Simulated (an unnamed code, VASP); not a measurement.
# Timings for AlC: PBE and r²SCAN

The system is a crystal of composition AlC. A run at the r²SCAN level (8 atoms, 12×12×4 k mesh) took 20 min in VASP, with 1 MPI rank on a virtual AMD Turin.

Cell: 8 atoms, space group P6_3/mmc, edges of 3.086, 3.086 and 11.898 Å, angles of 90°, 90° and 120°, 12.27 Å³ per atom. Single points with forces and stress, run with VASP 6.6.1. Settings: a 12×12×4 k mesh; no spin polarisation.
- PBE (plane waves to 600 eV with PAW (Al, C)): 2.2 min with 1 MPI rank on an AMD EPYC (Zen 5); no gap, pressure −0.1 GPa, largest force 0.070 eV/Å
- r²SCAN (plane waves to 660 eV with PAW (Al, C)): 20 min with 1 MPI rank on a virtual AMD Turin; no gap, pressure −2.9 GPa, largest force 0.165 eV/Å

No cost ratio is given, since the runs differ in hardware and settings. The time of r²SCAN includes a first step with PBE, which took 4.7 min. A busy host probably lengthened the run of r²SCAN.

Starting cell: 4 atoms, space group P6_3/mmc, edges of 3.471, 3.471 and 4.359 Å, angles of 90°, 90° and 120°, 11.37 Å³ per atom. Relaxation of cell and atoms, run with the unnamed code. Further output: populations. Settings: plane waves to 500 eV with PAW; a 12×12×10 k mesh; spin-polarised; r²SCAN. Result: relaxed volume 11.37 Å³/atom, no gap.

Each step of the r²SCAN (VASP) run was launched with `mpirun -np 1 vasp_std > vasp.out`.

Times are wall-clock times, each measured once on a host shared with other jobs, which makes it rough. The unnamed code was a development build of December 2026. Some runs may not have reached the lowest state. Results belong to these settings; their convergence is not shown here.
